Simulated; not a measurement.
# How long does r²SCAN take for Pd9H2?

The system is a slab of composition Pd9H2. A relaxation of the atoms at the r²SCAN level (11 atoms, 16×16×1 k mesh) needed 7.8 min, on 4 threads of an Arm Neoverse V1. Every run below took under ten minutes.

Starting cell: 11 atoms, edges of 2.751, 2.751 and 32.560 Å, angles of 90°. Relaxations of the atoms, run with an electronic-structure code. Settings: a 16×16×1 k mesh; no spin polarisation. Hardware for each run: 4 threads of an Arm Neoverse V1.

| Method | Basis | Gap (eV) | Wall time |
| --- | --- | --- | --- |
| PBE | PAW, 420 eV | none | 3.9 min |
| r²SCAN | PAW, 500 eV | none | 7.8 min |

No cost ratio is given, since the runs differ in settings.

The r²SCAN run was launched with `dft run input.yaml --threads 4 --pin off --max-ram 8192MiB --backend cpu --events-out ev --progress --plain --runs-dir out`.

Each time is the wall time of a single run on a shared host, where other jobs can slow it. The program was a development build of December 2026, and later builds may differ in speed. The results hold for the settings shown, and need not be converged.
